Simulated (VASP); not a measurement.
# The cost of calculations on La3Zn

The system is a crystal of composition La3Zn. A run at the r²SCAN level (4 atoms, 4×4×4 k mesh) needed 80 s in VASP, with 1 MPI rank on an Intel Xeon 6975P-C (Granite Rapids).

Starting cell: 4 atoms, space group Pm-3m, edges of 4.964 Å, angles of 90°, 30.57 Å³ per atom. Relaxations of cell and atoms, computed with VASP 6.6.1. Settings: no spin polarisation.

| Method | Basis | k mesh | Relaxed volume (Å³/atom) | Gap (eV) | Wall time | Hardware |
| --- | --- | --- | --- | --- | --- | --- |
| LDA | PAW (La, Zn), 500 eV | 4×4×4 | 27.40 | none | 59 s | 1 MPI rank, Intel Xeon |
| LDA | PAW (La, Zn), 600 eV | 5×5×5 | 27.35 | none | 50 s | 1 MPI rank, Intel Xeon Platinum 8481C (Sapphire Rapids) |
| PBEsol-D3(BJ) | PAW (La, Zn), 500 eV | 4×4×4 | 26.62 | none | 84 s | 1 MPI rank, Intel Xeon |

No ratio to LDA (4×4×4 mesh) is drawn for LDA (5×5×5 mesh) or PBEsol-D3(BJ), because of different hardware or settings or possibly different numbers of steps.

Another cell: 4 atoms, space group Pm-3m, edges of 4.954 Å, angles of 90°, 30.40 Å³ per atom. Single point, computed with VASP 6.6.1. Settings: plane waves to 520 eV with PAW (La, Zn); a 4×4×4 k mesh; no spin polarisation. r²SCAN took 80 s with 1 MPI rank on an Intel Xeon 6975P-C (Granite Rapids). Result: no gap, pressure 0.1 GPa.

The time of r²SCAN includes a first step with PBE, which took 18 s.

Each step of the r²SCAN run was launched with `mpirun -np 1 vasp_std > vasp.out`.

Each time is the wall time of a single run on a shared host, where other jobs can slow it. Results belong to these settings; their convergence is not shown here.
